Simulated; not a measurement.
How long does HSE06 take for Ge48CH18O2?

The system is a slab of composition Ge48CH18O2. A run at the HSE06-D3(BJ) level (69 atoms, 1×1×1 k mesh) needed 27 s, on one NVIDIA H100 GPU and 4 threads of an AMD EPYC 7R13 (Zen 3). Every run below took under a minute.

Cell: 69 atoms, edges of 11.316, 11.316 and 23.742 Å, angles of 90°. Single points, computed with an electronic-structure code. Settings: a 1×1×1 k mesh; no spin polarisation. Hardware for each run: one NVIDIA H100 GPU and 4 threads of an AMD EPYC 7R13 (Zen 3).

Method         Basis        Gap (eV)  Largest force (eV/Å)  Wall time  Notes
PBE            PAW, 420 eV  0.53      0.266                 4.1 s      also forces
revPBE-D3(BJ)  PAW, 420 eV  0.55      0.292                 9.5 s      also forces
r²SCAN         PAW, 500 eV  0.67      0.870                 14 s       also forces
HSE06-D3(BJ)   PAW, 420 eV  1.01      –                     27 s

No ratio to PBE is drawn for r²SCAN or HSE06-D3(BJ), since the runs differ in settings. The gap is 0.48 eV wider with HSE06-D3(BJ) than with PBE.

Each time is the wall time of a single run on a host shared with other jobs, which makes it rough. Other jobs may have used the GPU too. The times of the program are those of a development build of December 2026. Gaps lie between the cell's highest filled and lowest empty level on the k mesh. The results hold for the settings shown, and need not be converged.
